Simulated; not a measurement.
# Timings for C2H6Te: HF and r²SCAN

C2H6Te has 9 atoms, and is taken here as neutral and with spin multiplicity 1. A run at the r²SCAN-D4/def2-SVP level (84 basis functions) finished in 1.5 s, on 2 threads of an Arm Neoverse V1. Every run below took under ten seconds.

Neighbour distances: C–Te 2.11 Å, C–C 1.31 Å, Te–H 1.63 to 1.88 Å, C–H 1.08 Å. Single points, computed with an electronic-structure code. Hardware for each run: 2 threads of an Arm Neoverse V1.

| Method | Basis | Energy (hartree) | Wall time | Notes |
| --- | --- | --- | --- | --- |
| r²SCAN-D4 | def2-SVP (84 functions) | −347.66854 | 1.5 s | no search from other starts; core potential |
| HF | STO-3G (43 functions) | −6625.13211 | 0.29 s |  |

No cost ratio is given, since the runs differ in settings.

The r²SCAN-D4/def2-SVP run was launched with `dft run input.yaml --threads 2 --pin off --max-ram 4350MiB --events-out events.jsonl --progress --plain --runs-dir runs`.

Times are wall-clock times, each measured once on a shared host, where other jobs can slow it. The times of the program are those of a development build of December 2026. Unless noted, its times include a search for a lower state from other starts. Results belong to these settings; their convergence is not shown here.
